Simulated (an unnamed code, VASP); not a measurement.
The cost of calculations on ZrC

The system is a crystal of composition ZrC. A relaxation of cell and atoms at the r²SCAN level (4 atoms, 16×16×14 k mesh) needed 4.6 min in the unnamed code, on 1 thread of an Intel Xeon 6975P-C (Granite Rapids).

Starting cell: 4 atoms, space group Cmcm, edges of 5.354, 5.354 and 3.353 Å, angles of 90°, 90° and 144.8°, 13.84 Å³ per atom. Relaxation of cell and atoms, computed with the unnamed code. Settings: plane waves to 500 eV with PAW; a 16×16×14 k mesh; no spin polarisation. r²SCAN took 4.6 min on 1 thread of an Intel Xeon 6975P-C (Granite Rapids). Result: relaxed volume 13.78 Å³/atom, no gap.

Starting cell: 4 atoms, space group Cmcm, edges of 5.299, 5.299 and 3.362 Å, angles of 90°, 90° and 144.5°, 13.72 Å³ per atom. Relaxation of cell and atoms, run with VASP 6.6.1. Settings: plane waves to 600 eV with PAW (C, Zr_sv); a 14×14×12 k mesh; no spin polarisation; PBE. Result: relaxed volume 13.68 Å³/atom, no gap.

A busy host probably lengthened the run of PBE.

The r²SCAN run was launched with:
    dft run input.yaml --threads 1 --pin off --max-ram 2560MiB --backend cpu --events-out ev --progress --plain --runs-dir out

Times are wall-clock times, each measured once on a host shared with other jobs, which makes it rough. The unnamed code was a development build of December 2026, and later builds may differ in speed. The results hold for the settings shown, and need not be converged.
